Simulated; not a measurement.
# C2H5AlFGa: results and run times by method

C2H5AlFGa has 10 atoms, and is taken here as neutral and with spin multiplicity 1. A run at the r²SCAN-D4/def2-SVP level (117 basis functions) took 2.3 s, on 2 threads of an Arm Neoverse V2. Every run below took under ten seconds.

Neighbour distances include: Ga–Al 2.67 Å, Al–F 1.65 Å, Al–C 2.09 Å, C–C 1.34 Å. Single points, computed with an electronic-structure code. Each run used 2 threads of an Arm Neoverse V2.
- r²SCAN-D4 (def2-SVP, 117 functions; no search from other starts): 2.3 s; energy −2345.79359 hartree
- HF (STO-3G, 47 functions): 1.0 s; energy −2315.51619 hartree

No ratio is drawn from the two times, since the runs differ in settings.

The r²SCAN-D4/def2-SVP run was launched with `dft run input.yaml --threads 2 --pin off --max-ram 4350MiB --events-out events.jsonl --progress --plain --runs-dir runs`.

Times are wall-clock times, each measured once on a host shared with other jobs, which makes it rough. The program was a development build of December 2026, and later builds may differ in speed. Unless noted, its times include a search for a lower state from other starts. The results hold for the settings shown, and need not be converged.
